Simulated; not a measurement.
# Timings for CH6AsMg: HF and r²SCAN

CH6AsMg has 9 atoms, and is taken here with a charge of +1 and with spin multiplicity 1. A run at the r²SCAN-D4/def2-SVP level (94 basis functions) took 1.4 s, on 2 threads of an Arm Neoverse V2. Every run below took under ten seconds.

Neighbour distances: Mg–C 2.08 Å, As–H 1.54 Å, C–H 1.09 Å. No bond of normal length joins CH3Mg and AsH3, which come within 2.78 Å. Single points, run with an electronic-structure code. Each run used 2 threads of an Arm Neoverse V2.
- r²SCAN-D4 (def2-SVP, 94 functions; no search from other starts): 1.4 s; energy −2476.95122 hartree
- HF (STO-3G, 38 functions): 0.12 s; energy −2447.12361 hartree

No cost ratio is given, since the runs differ in settings.

The r²SCAN-D4/def2-SVP run was launched with `dft run input.yaml --threads 2 --pin off --max-ram 4350MiB --events-out events.jsonl --progress --plain --runs-dir runs`.

Each time is the wall time of a single run on a shared host, where other jobs can slow it. The program was a development build of December 2026, and later builds may differ in speed. Unless noted, its times include a search for a lower state from other starts. Results belong to these settings; their convergence is not shown here.
